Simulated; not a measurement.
# What PBE and CCSDT(Q) cost for CH2Ti

CH2Ti has 4 atoms, and is taken here with a charge of +1 and with spin multiplicity 8, which need not be its ground state. A run at the CCSDT(Q)/def2-SVP level (55 basis functions) took 1.7 min, on 1 thread of an Arm Neoverse V2. Every run below took under five minutes.

Neighbour distances: Ti–C 2.44 Å, C–H 1.08 Å. Single points, run with an electronic-structure code. Settings: def2-SVP (55 functions). Each run used 1 thread of an Arm Neoverse V2.

| Method | Energy (hartree) | Correlation energy (hartree) | Wall time | Notes |
| --- | --- | --- | --- | --- |
| PBE | −887.45892 | – | 22 s | unrestricted |
| B97M-V | −887.53666 | – | 1.7 min | unrestricted |
| r²SCAN | −887.70062 | – | 43 s | unrestricted |
| HF | −886.56400 | – | 6.0 s | unrestricted |
| B3LYP | −887.75247 | – | 14 s | unrestricted |
| PBE0 | −887.49406 | – | 16 s | unrestricted |
| ωB97M-V | −887.64737 | – | 55 s | unrestricted |
| B2PLYP | −887.42952 | – | 18 s | 10 frozen orbitals; unrestricted |
| MP2 | −886.66371 | −0.09976 | 0.30 s | 10 frozen orbitals; unrestricted; no search from other starts; density fitting |
| RPA@PBE | −886.81740 | −0.28985 | 21 s | 10 frozen orbitals; unrestricted |
| SC-NEVPT2(9,11) | −886.66355 | – | 41 s | frozen core; restricted open-shell |
| CCSD(T) | −886.69363 | −0.12963 | 56 s | 10 frozen orbitals; unrestricted |
| CCSDT(Q) | −886.69491 | −0.13090 | 1.7 min | 10 frozen orbitals; unrestricted |

No ratio to PBE is drawn for the higher levels, because of different settings or searches for a lower state. CCSDT(Q) lies 1.28 millihartree below CCSD(T). The T1 diagnostic reaches 0.046, so coupled cluster is less dependable here than usual.

The CCSDT(Q) run was launched with `dft run in.yaml --threads 1 --pin off --events-out ev --progress --plain --max-ram 2393MiB`.

Times are wall-clock times, each measured once on a shared host, where other jobs can slow it. The times of the program are those of a development build of December 2026. Unless noted, its times include a search for a lower state from other starts. Results belong to these settings; their convergence is not shown here.
